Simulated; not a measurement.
# CH2BCl2 at 6 levels of theory: results, times and hardware

CH2BCl2 (SMILES ClB[CH+]Cl) has 6 atoms, and is taken here with a charge of +1 and with spin multiplicity 1. A run at the CCSD(T)/def2-TZVPP level (174 basis functions) finished in 55 s, on 2 threads of an Arm Neoverse N1. Every run below took under a minute.

Neighbour distances include: C–Cl 1.61 Å, B–Cl 1.70 Å, B–C 1.57 Å, C–H 1.10 Å. Single points, run with an electronic-structure code. Settings: def2-TZVPP (174 functions). Hardware for each run: 2 threads of an Arm Neoverse N1.

| Method | Energy (hartree) | Correlation energy (hartree) | HOMO–LUMO gap (eV) | Wall time | Notes |
| --- | --- | --- | --- | --- | --- |
| PBE-D4 | −983.81252 | – | – | 2.7 s |  |
| r²SCAN-D4 | −984.17269 | – | – | 6.5 s |  |
| B3LYP-D4 | −984.31569 | – | – | 3.9 s |  |
| PBE0-D4 | −983.88954 | – | 4.08 | 4.1 s |  |
| ωB97M-V | −984.19893 | – | – | 13 s |  |
| CCSD(T) | −983.14065 | −0.68412 | – | 55 s | 12 frozen orbitals |

At the same numerical settings on the same kind of machine, r²SCAN-D4 took about 2.4 times as long as PBE-D4, ωB97M-V about 4.6 times and CCSD(T) about 20 times.

The CCSD(T) run was launched with `dft run in.yaml --threads 2 --pin off --events-out ev --progress --plain --max-ram 4352MiB`.

Each time is the wall time of a single run on a host shared with other jobs, which makes it rough. The times of the program are those of a development build of December 2026. Unless noted, its times include a search for a lower state from other starts. The results hold for the settings shown, and need not be converged.
